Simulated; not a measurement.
# How long does r²SCAN take for C4H5?

C4H5 (SMILES [CH2]C1=CC1) has 9 atoms, and is taken here as neutral and with spin multiplicity 2. A run at the r²SCAN-D4/def2-SVP level (81 basis functions) finished in 6.0 s, on 1 thread of an Intel Xeon at 2.5 GHz (Skylake/Cascade Lake). Every run below took under ten seconds.

Neighbour distances: C–C 1.34 to 1.50 Å, C–H 1.06 to 1.09 Å. Single points, run with an electronic-structure code. Settings: unrestricted. Each run used 1 thread of an Intel Xeon at 2.5 GHz (Skylake/Cascade Lake).
- r²SCAN-D4 (def2-SVP, 81 functions; no search from other starts): 6.0 s; energy −155.09182 hartree
- HF (STO-3G, 25 functions): 0.43 s; energy −152.38272 hartree

No ratio is drawn from the two times, since the runs differ in settings. ⟨S²⟩ of the unrestricted determinant reaches 1.03, against 0.75 for a pure spin state.

The r²SCAN-D4/def2-SVP run was launched with `dft run input.yaml --threads 1 --pin off --max-ram 2610MiB --events-out events.jsonl --progress --plain --runs-dir runs`.

Each time is the wall time of a single run on a host shared with other jobs, which makes it rough. The times of the program are those of a development build of December 2026. Unless noted, its times include a search for a lower state from other starts. Results belong to these settings; their convergence is not shown here.
